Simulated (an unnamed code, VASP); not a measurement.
# Timings for Cd2ZnTe3: PBE and r²SCAN

The system is a crystal of composition Cd2ZnTe3. A relaxation of cell and atoms at the r²SCAN+rVV10 level (6 atoms, 6×6×2 k mesh) took 22 min in VASP, with 1 MPI rank on an Intel Xeon 6975P-C (Granite Rapids).

Starting cell: 6 atoms, space group P-3m1, edges of 4.188, 4.188 and 10.084 Å, angles of 90°, 90° and 120°, 25.52 Å³ per atom. Relaxation of cell and atoms, computed with VASP 6.6.1. Settings: plane waves to 600 eV with PAW (Cd, Te, Zn); a 6×6×2 k mesh; no spin polarisation. r²SCAN+rVV10 took 22 min with 1 MPI rank on an Intel Xeon 6975P-C (Granite Rapids). Result: relaxed volume 26.24 Å³/atom, no gap.

The time of r²SCAN+rVV10 includes a first step with PBE, which took 34 s.

Starting cell: 6 atoms, space group P-3m1, edges of 4.270, 4.270 and 10.344 Å, angles of 90°, 90° and 120°, 27.22 Å³ per atom. Relaxation of cell and atoms, computed with the unnamed code. Settings: plane waves to 420 eV with PAW; a 12×12×4 k mesh; no spin polarisation; PBE. Result: relaxed volume 27.11 Å³/atom, no gap.

Each step of the r²SCAN+rVV10 run was launched with `mpirun -np 1 vasp_std > vasp.out`.

Each time is the wall time of a single run on a host shared with other jobs, which makes it rough. Results belong to these settings; their convergence is not shown here.
